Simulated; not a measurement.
# The cost of calculations on C4H7FS2

C4H7FS2 (SMILES CC1SCC(F)S1) has 14 atoms, and is taken here as neutral and with spin multiplicity 1. A run at the CCSD(T)/def2-SVP level (141 basis functions) needed 7.2 s, on 4 threads of an AMD EPYC 9R45 (Zen 5).

Neighbour distances: C–S 1.82 to 1.86 Å, C–F 1.38 Å, C–C 1.52 to 1.53 Å, C–H 1.10 Å. Single points, run with an electronic-structure code. Each run used 4 threads of an AMD EPYC 9R45 (Zen 5).

| Method | Basis | Energy (hartree) | Correlation energy (hartree) | Wall time | Notes |
| --- | --- | --- | --- | --- | --- |
| MP2 | def2-TZVPP (337 functions) | −1051.43902 | −1.27853 | 3.3 s | 15 frozen orbitals |
| CCSD(T) | def2-SVP (141 functions) | −1050.68871 | −1.10516 | 7.2 s | 15 frozen orbitals |

No ratio is drawn from the two times, since the runs differ in settings.

Another geometry was used too. Neighbour distances: C–S 1.82 to 1.83 Å, C–F 1.37 Å, C–C 1.51 to 1.53 Å, C–H 1.09 Å. Single point, run with an electronic-structure code. Settings: def2-SVP (141 functions); no search from other starts. r²SCAN-D4 took 0.68 s on 4 threads of an AMD EPYC 9R45 (Zen 5). Result: energy −1052.22933 hartree.

The CCSD(T)/def2-SVP run was launched with `dft run input.yaml --threads 4 --pin off --max-ram 7830MiB --events-out events.jsonl --progress --plain --runs-dir runs`.

Each time is the wall time of a single run on a shared host, where other jobs can slow it. The times of the program are those of a development build of December 2026. Unless noted, its times include a search for a lower state from other starts. The results hold for the settings shown, and need not be converged.
